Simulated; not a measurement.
# How long does CCSD(T) take for WHOCl4F?

WHOCl4F (SMILES [OH][W]([F])([Cl])([Cl])([Cl])[Cl]) has 8 atoms, and is taken here as neutral and with spin multiplicity 3, which need not be its ground state. A run at the CCSD(T)/def2-SVP level (137 basis functions) finished in 5.4 min, on 2 threads of an Arm Neoverse V2.

Neighbour distances: W–Cl 2.28 to 2.52 Å, W–F 1.85 Å, W–O 1.83 Å, O–H 0.96 Å. Single points, run with an electronic-structure code. Settings: unrestricted; core potential. Each run used 2 threads of an Arm Neoverse V2.
- MP2 (def2-TZVPP, 300 functions; 22 frozen orbitals): 2.0 min; energy −2081.29467 hartree, correlation energy −1.71629 hartree
- CCSD(T) (def2-SVP, 137 functions; 22 frozen orbitals): 5.4 min; energy −2079.99961 hartree, correlation energy −1.30689 hartree

No ratio is drawn from the two times, since the runs differ in settings.

Another geometry was used too. Neighbour distances: W–Cl 2.31 Å, W–F 1.86 Å, W–O 1.82 Å, O–H 0.96 Å. Single point, run with an electronic-structure code. Settings: def2-SVPD (197 functions); unrestricted; core potential. PBE0 took 29 s on 2 threads of an Arm Neoverse V2. Result: energy −2082.25861 hartree.

The CCSD(T)/def2-SVP run was launched with `dft run input.yaml --threads 2 --pin off --max-ram 6090MiB --events-out events.jsonl --progress --plain --runs-dir runs`.

Each time is the wall time of a single run on a shared host, where other jobs can slow it. The program was a development build of December 2026, and later builds may differ in speed. Unless noted, its times include a search for a lower state from other starts. The results hold for the settings shown, and need not be converged.
